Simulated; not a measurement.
# The cost of calculations on CH6S2Si2

CH6S2Si2 (SMILES C[SiH]1[SiH2]SS1) has 11 atoms, and is taken here as neutral and with spin multiplicity 1. A run at the CCSD(T)/def2-TZVPP level (283 basis functions) needed 2.6 min, on 4 threads of an Arm Neoverse V2.

Neighbour distances include: S–S 2.11 Å, Si–S 2.16 to 2.17 Å, Si–Si 2.32 Å, Si–C 1.86 Å. Single points, run with an electronic-structure code. Each one ran with 4 threads of an Arm Neoverse V2.

| Method | Basis | Energy (hartree) | Correlation energy (hartree) | HOMO–LUMO gap (eV) | Dipole (D) | Wall time | Notes |
| --- | --- | --- | --- | --- | --- | --- | --- |
| BLYP-D4 | def2-TZVPP (283 functions) | −1417.18572 | – | 2.63 | – | 2.6 s |  |
| revPBE-D4 | def2-TZVPP (283 functions) | −1416.95962 | – | 2.68 | – | 2.5 s |  |
| B97M-V | def2-TZVPP (283 functions) | −1416.85557 | – | 3.20 | – | 12 s |  |
| r²SCAN-D4 | def2-TZVPP (283 functions) | −1417.07382 | – | 3.02 | 2.54 | 6.0 s | also forces |
| HSE06-D4 | def2-TZVPP (283 functions) | −1416.61417 | – | 3.92 | – | 4.3 s |  |
| PBE0-D4 | def2-TZVPP (283 functions) | −1416.64519 | – | 4.70 | – | 4.1 s |  |
| ωB97X-V | def2-TZVPP (283 functions) | −1416.97793 | – | 9.11 | – | 10 s |  |
| PBE-QIDH | def2-TZVPP (283 functions) | −1416.28451 | – | – | – | 7.0 s | 21 frozen orbitals |
| MP2 | def2-QZVPP (517 functions) | −1415.26573 | −0.82407 | – | – | 26 s | 21 frozen orbitals |
| RPA@PBE | def2-TZVPP (283 functions) | −1415.66513 | −1.33663 | – | – | 6.0 s | 21 frozen orbitals |
| CCSD(T) | def2-TZVPP (283 functions) | −1415.26832 | −0.86853 | – | – | 2.6 min | 21 frozen orbitals |

With matching settings and hardware, PBE-QIDH/def2-TZVPP took about 2.7 times as long as BLYP-D4/def2-TZVPP, RPA@PBE/def2-TZVPP about 2.3 times and CCSD(T)/def2-TZVPP about 61 times. No ratio to BLYP-D4/def2-TZVPP is drawn for r²SCAN-D4/def2-TZVPP or MP2/def2-QZVPP, since the runs differ in settings.

The CCSD(T)/def2-TZVPP run was launched with `dft run in.yaml --threads 4 --pin off --events-out ev --progress --plain --max-ram 10444MiB`.

Times are wall-clock times, each measured once on a host shared with other jobs, which makes it rough. The program was a development build of December 2026, and later builds may differ in speed. Unless noted, its times include a search for a lower state from other starts. Results belong to these settings; their convergence is not shown here.
